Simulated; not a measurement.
What PBE and RPA@PBE cost for Li8S4

Li8S4 has 12 atoms, and is taken here with a charge of −1 and with spin multiplicity 2. A run at the RPA@PBE/def2-TZVPD level (320 basis functions) took 32 s, on 4 threads of an Arm Neoverse V1, building on an earlier run. Every run below took under a minute.

Neighbour distances: Li–S 2.22 to 2.60 Å, Li–Li 2.45 to 3.19 Å. Single points, computed with an electronic-structure code. Settings: unrestricted; no search from other starts. Each one ran with 4 threads of an Arm Neoverse V1.

Method      Basis                       Energy (hartree)  Correlation energy (hartree)  Wall time  Notes
PBE-D4      def2-TZVPD (320 functions)  −1652.73679       –                             17 s       started from an earlier run; also forces
r²SCAN-D4   def2-TZVPD (320 functions)  −1653.46150       –                             30 s       started from an earlier run
HF          STO-3G (76 functions)       −1632.25744       –                             0.70 s
LC-ωPBE     def2-TZVPD (320 functions)  −1653.02350       –                             19 s       started from an earlier run
PBE0-D4     def2-TZVPD (320 functions)  −1652.90224       –                             26 s       started from an earlier run
r²SCANh-D4  def2-TZVPD (320 functions)  −1653.45360       –                             36 s       started from an earlier run
PBE-QIDH    def2-TZVPD (320 functions)  −1652.57875       –                             31 s       20 frozen orbitals; started from an earlier run
MP2         def2-TZVPD (320 functions)  −1651.42047       −1.04480                      21 s       20 frozen orbitals; started from an earlier run
RPA@PBE     def2-TZVPD (320 functions)  −1652.16007       −1.85509                      32 s       20 frozen orbitals; started from an earlier run

No ratio to PBE-D4/def2-TZVPD is drawn for the higher levels, since the runs differ in settings.

The RPA@PBE/def2-TZVPD run was launched with:
    dft run in.yaml --threads 4 --pin off --events-out ev --progress --plain --max-ram 4787MiB

Each time is the wall time of a single run on a host shared with other jobs, which makes it rough. The times of the program are those of a development build of December 2026. Results belong to these settings; their convergence is not shown here.
